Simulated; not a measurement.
# C2H3S: results and run times by method

C2H3S has 6 atoms, and is taken here as neutral and with spin multiplicity 2. A run at the CCSD(T)/def2-TZVPP level (146 basis functions) finished in 20 s, on 2 threads of an Intel Xeon 6975P-C (Granite Rapids).

Neighbour distances: C–S 1.77 Å, C–C 1.30 Å, S–H 1.34 Å, C–H 1.08 to 1.09 Å. Single points, computed with an electronic-structure code. Settings: unrestricted. Each run used 2 threads of an Intel Xeon 6975P-C (Granite Rapids).

| Method | Basis | Energy (hartree) | Correlation energy (hartree) | Wall time | Notes |
| --- | --- | --- | --- | --- | --- |
| BLYP-D4 | def2-TZVPP (146 functions) | −476.11258 | – | 1.4 s |  |
| PBE-D4 | def2-TZVPP (146 functions) | −475.86523 | – | 1.2 s |  |
| B97M-V | def2-TZVPP (146 functions) | −476.03690 | – | 3.9 s |  |
| r²SCAN-D4 | def2-TZVPP (146 functions) | −476.06556 | – | 2.1 s |  |
| B3LYP-D4 | def2-TZVPP (146 functions) | −476.16554 | – | 1.6 s |  |
| PBE0-D4 | def2-TZVPP (146 functions) | −475.90385 | – | 1.8 s |  |
| ωB97M-V | def2-TZVPP (146 functions) | −476.07376 | – | 4.0 s |  |
| B2PLYP | def2-TZVPP (146 functions) | −475.93645 | – | 2.5 s | 7 frozen orbitals |
| MP2 | def2-QZVPP (274 functions) | −475.46638 | −0.48765 | 8.5 s | 7 frozen orbitals |
| RPA@PBE | def2-TZVPP (146 functions) | −475.72685 | −0.80268 | 2.4 s | 7 frozen orbitals |
| CCSD(T) | def2-TZVPP (146 functions) | −475.48710 | −0.52313 | 20 s | 7 frozen orbitals |

No ratio to PBE-D4/def2-TZVPP is drawn for the higher levels, because of different settings or searches for a lower state. ⟨S²⟩ of the unrestricted determinant reaches 0.96, against 0.75 for a pure spin state.

The CCSD(T)/def2-TZVPP run was launched with `dft run in.yaml --threads 2 --pin off --events-out ev --progress --plain --max-ram 4352MiB`.

Times are wall-clock times, each measured once on a shared host, where other jobs can slow it. The program was a development build of December 2026, and later builds may differ in speed. Unless noted, its times include a search for a lower state from other starts. Results belong to these settings; their convergence is not shown here.
